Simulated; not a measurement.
# How long does PBE0 take for Li3Si?

Li3Si has 4 atoms, and is taken here with a charge of −1 and with spin multiplicity 3, which need not be its ground state. A run at the PBE0-D4/def2-TZVPD level (94 basis functions) took 7.5 s, on 4 threads of an Intel Xeon at 2.5 GHz.

Neighbour distances: Li–Si 2.39 to 2.49 Å, Li–Li 3.14 Å. Single points, computed with an electronic-structure code. Settings: def2-TZVPD (94 functions); unrestricted; no search from other starts. Each one ran with 4 threads of an Intel Xeon at 2.5 GHz.

| Method | Energy (hartree) | Wall time | Notes |
| --- | --- | --- | --- |
| PBE-D4 | −311.82224 | 4.9 s | started from an earlier run |
| r²SCAN-D4 | −311.98904 | 12 s | started from an earlier run |
| PBE0-D4 | −311.85301 | 7.5 s |  |

No ratio to PBE-D4 is drawn for r²SCAN-D4 or PBE0-D4, because of different settings or a start from an earlier run. The highest filled level lies above zero in at least one run, where the extra charge is then held only by the finite basis.

The PBE0-D4 run was launched with `dft run in.yaml --threads 4 --pin off --events-out ev --progress --plain --max-ram 3916MiB`.

Each time is the wall time of a single run on a host shared with other jobs, which makes it rough. The times of the program are those of a development build of December 2026. The results hold for the settings shown, and need not be converged.
